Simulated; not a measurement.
How long does r²SCAN take for CH3Cl2In?

CH3Cl2In has 7 atoms, and is taken here as neutral and with spin multiplicity 1. A run at the r²SCAN-D4/def2-SVP level (91 basis functions) finished in 5.7 s, on 1 thread of an AMD EPYC (Zen 3). Every run below took under ten seconds.

Neighbour distances: In–Cl 2.46 to 2.92 Å, C–Cl 1.76 Å, C–H 1.09 Å. Single points, run with an electronic-structure code. Each one ran with 1 thread of an AMD EPYC (Zen 3).

Method     Basis                    Energy (hartree)  HOMO–LUMO gap (eV)  Wall time  Notes
r²SCAN-D4  def2-SVP (91 functions)  −1150.19371       4.16                5.7 s      no search from other starts; core potential
HF         STO-3G (53 functions)    −6631.24649       –                   1.9 s

No ratio is drawn from the two times, since the runs differ in settings.

The r²SCAN-D4/def2-SVP run was launched with:
    dft run input.yaml --threads 1 --pin off --max-ram 2610MiB --events-out events.jsonl --progress --plain --runs-dir runs

Each time is the wall time of a single run on a shared host, where other jobs can slow it. The times of the program are those of a development build of December 2026. Unless noted, its times include a search for a lower state from other starts. Results belong to these settings; their convergence is not shown here.
